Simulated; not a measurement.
What PBE and PBE0 cost for Si8H8

Si8H8 has 16 atoms, and is taken here as neutral and with spin multiplicity 3, which need not be its ground state. A run at the PBE0-D4/def2-TZVP level (344 basis functions) finished in 71 s, on 4 threads of an Arm Neoverse V1.

Neighbour distances: Si–Si 2.31 to 2.70 Å, Si–H 1.50 Å. Single points, run with an electronic-structure code. Settings: def2-TZVP (344 functions); unrestricted; no search from other starts. Each run used 4 threads of an Arm Neoverse V1.

Method   Energy (hartree)  Wall time  Notes
BLYP-D4  −2320.76656       21 s       started from an earlier run
PBE-D4   −2319.61599       20 s       started from an earlier run
PBE0-D4  −2319.82777       71 s

No ratio to PBE-D4 is drawn for PBE0-D4, since the runs differ in settings.

The PBE0-D4 run was launched with:
    dft run in.yaml --threads 4 --pin off --events-out ev --progress --plain --max-ram 6963MiB

Each time is the wall time of a single run on a host shared with other jobs, which makes it rough. The times of the program are those of a development build of December 2026. The results hold for the settings shown, and need not be converged.
